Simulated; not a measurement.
What PBE and CCSDT(Q) cost for BGeSiH

BGeSiH has 4 atoms, and is taken here as neutral and with spin multiplicity 1. A run at the CCSDT(Q)/cc-pVTZ level (121 basis functions) finished in 39 s, on one NVIDIA H100 GPU and 2 threads of an AMD EPYC 7R13 (Zen 3).

Neighbour distances: Ge–Si 2.27 Å, B–Ge 2.30 Å, B–Si 1.81 Å, B–H 1.19 Å. Single points, computed with an electronic-structure code. Each run used 1 thread of an Arm Neoverse V2.

Method               Basis                   Energy (hartree)  Correlation energy (hartree)  HOMO–LUMO gap (eV)  Dipole (D)  Wall time  Notes
PBE                  cc-pVDZ (64 functions)  −2391.32966       –                             –                   –           4.6 s      unrestricted
r²SCAN               cc-pVDZ (64 functions)  −2391.76924       –                             –                   0.28        37 s       unrestricted; also forces
HF                   STO-3G (33 functions)   −2362.12042       –                             8.17                0.84        0.60 s     also forces
B3LYP                cc-pVDZ (64 functions)  −2391.89287       –                             –                   –           5.5 s      unrestricted
PBE0                 cc-pVDZ (64 functions)  −2391.40671       –                             –                   –           1.8 s
ωB97M-V              cc-pVDZ (64 functions)  −2391.67984       –                             –                   0.33        21 s       unrestricted; also forces
B2PLYP               cc-pVDZ (64 functions)  −2391.25276       –                             –                   –           13 s       20 frozen orbitals; unrestricted
MP2                  cc-pVDZ (64 functions)  −2389.68140       −0.25340                      –                   –           2.0 s      20 frozen orbitals
RPA@PBE              cc-pVDZ (64 functions)  −2389.84203       −0.44592                      –                   –           7.5 s      20 frozen orbitals; unrestricted
FIC-NEVPT4(SD)(8,8)  cc-pVDZ (64 functions)  −2389.72067       –                             –                   –           9.5 s      frozen core
MRCISD+Q(8,8)        cc-pVDZ (64 functions)  −2389.72663       –                             –                   –           11 s       frozen core
CCSD(T)              cc-pVDZ (64 functions)  −2389.72655       −0.29854                      –                   –           4.2 s      20 frozen orbitals; also forces
BCCD(T)              cc-pVDZ (64 functions)  −2389.72677       −0.29876                      –                   –           2.7 s      20 frozen orbitals
CCSDT(Q)             cc-pVDZ (64 functions)  −2389.72976       −0.30175                      –                   –           14 s       20 frozen orbitals

On like hardware and at like settings, MRCISD+Q(8,8)/cc-pVDZ took about 5.8 times as long as PBE0/cc-pVDZ, BCCD(T)/cc-pVDZ about 1.5 times and CCSDT(Q)/cc-pVDZ about 7.8 times. No ratio to PBE0/cc-pVDZ is drawn for some of the others, since the runs differ in settings. ⟨S²⟩ of the unrestricted determinant reaches 0.22, against 0.00 for a pure spin state. CCSDT(Q)/cc-pVDZ lies 3.21 millihartree below CCSD(T)/cc-pVDZ.

Another geometry was used too. Neighbour distances: Ge–Si 2.64 Å, B–Ge 1.87 Å, B–Si 1.91 Å, B–H 1.24 Å. Single points, computed with an electronic-structure code. Settings: cc-pVTZ (121 functions); unrestricted.

Method    Energy (hartree)  Correlation energy (hartree)  Wall time  Hardware                                            Notes
PBE       −2391.39846       –                             7.0 s      1 thread, AMD EPYC 7R13 (Zen 3)
CCSD(T)   −2389.84441       −0.34840                      17 s       1 × NVIDIA H100 + 2 threads, AMD EPYC 7R13 (Zen 3)  20 frozen orbitals
CCSDT(Q)  −2389.84855       −0.35254                      39 s       1 × NVIDIA H100 + 2 threads, AMD EPYC 7R13 (Zen 3)  20 frozen orbitals

No ratio to PBE is drawn for CCSD(T) or CCSDT(Q), since the runs differ in hardware. ⟨S²⟩ of the unrestricted determinant reaches 0.39, against 0.00 for a pure spin state. CCSDT(Q) lies 4.14 millihartree below CCSD(T). The T1 diagnostic reaches 0.081, so coupled cluster is less dependable here than usual.

The CCSDT(Q)/cc-pVTZ run was launched with:
    dft run in.yaml --threads 2 --pin off --events-out ev --progress --plain --max-ram 24576MiB --backend cuda --devices 0, --max-vram 18GiB

Each time is the wall time of a single run on a shared host, where other jobs can slow it. Other jobs may have used the GPU too. The times of the program are those of a development build of December 2026. Unless noted, its times include a search for a lower state from other starts. Results belong to these settings; their convergence is not shown here.
